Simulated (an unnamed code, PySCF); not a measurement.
# C2H9AlSi at 13 levels of theory: results, times and hardware

C2H9AlSi (SMILES [AlH2][CH2]C[SiH3]) has 13 atoms, and is taken here as neutral and with spin multiplicity 1. A run at the CCSD(T)/def2-TZVPP level (272 basis functions) needed 55 s in the unnamed code, on 4 threads of an Intel Xeon Platinum 8488C (Sapphire Rapids).

Neighbour distances include: Si–C 1.88 Å, Al–C 1.96 Å, C–C 1.54 Å, Si–H 1.49 Å. Single points, run with the unnamed code. Hardware for each run: 4 threads of an Intel Xeon Platinum 8488C (Sapphire Rapids).

| Method | Basis | Energy (hartree) | Correlation energy (hartree) | HOMO–LUMO gap (eV) | Dipole (D) | Wall time | Notes |
| --- | --- | --- | --- | --- | --- | --- | --- |
| LDA | def2-TZVPP (272 functions) | −610.54279 | – | 3.77 | – | 1.1 s |  |
| BLYP-D4 | def2-TZVPP (272 functions) | −613.52685 | – | 3.89 | – | 1.6 s |  |
| B97M-V | def2-TZVPP (272 functions) | −613.44382 | – | 4.35 | – | 4.3 s |  |
| r²SCAN-D4 | def2-TZVPP (272 functions) | −613.45882 | – | 4.48 | 0.28 | 2.6 s | also forces |
| CAM-B3LYP-D4 | def2-TZVPP (272 functions) | −613.53631 | – | 8.09 | – | 2.5 s |  |
| HSE06-D4 | def2-TZVPP (272 functions) | −613.21198 | – | 5.09 | – | 2.8 s |  |
| PBE0-D4 | def2-TZVPP (272 functions) | −613.23113 | – | 5.86 | – | 2.1 s |  |
| B2PLYP | def2-TZVPP (272 functions) | −613.24468 | – | – | – | 3.7 s | 12 frozen orbitals |
| MP2 | def2-QZVPP (524 functions) | −612.47513 | −0.60417 | – | – | 17 s | 12 frozen orbitals |
| RPA@PBE | def2-TZVPP (272 functions) | −612.85047 | −1.05010 | – | – | 4.0 s | 12 frozen orbitals |
| CCSD(T) | def2-TZVPP (272 functions) | −612.50144 | −0.65067 | – | – | 55 s | 12 frozen orbitals |

With matching settings and hardware, B2PLYP/def2-TZVPP took about 3.3 times as long as LDA/def2-TZVPP, RPA@PBE/def2-TZVPP about 3.6 times and CCSD(T)/def2-TZVPP about 50 times. No ratio to LDA/def2-TZVPP is drawn for r²SCAN-D4/def2-TZVPP or MP2/def2-QZVPP, since the runs differ in settings.

Another geometry was used too. Neighbour distances include: Si–C 1.89 Å, Al–C 1.97 Å, C–C 1.54 Å, Si–H 1.50 Å. NMR calculations, computed with PySCF 2.14.0 (with in-house routines). Settings: pcSseg-2 (284 functions); density fitting. Each one ran with 1 thread of an Arm Neoverse V1.

| Method | Mean C shielding (ppm) | Mean H shielding (ppm) | HOMO–LUMO gap (eV) |
| --- | --- | --- | --- |
| PBE | 167.8 | 28.22 | 3.90 |
| B3LYP | 168.6 | 28.62 | 5.41 |

The CCSD(T)/def2-TZVPP run was launched with `dft run in.yaml --threads 4 --pin off --events-out ev --progress --plain --max-ram 10444MiB`.

Each time is the wall time of a single run on a host shared with other jobs, which makes it rough. The times of the unnamed code are those of a development build of December 2026. Unless noted, its times include a search for a lower state from other starts. Results belong to these settings; their convergence is not shown here.
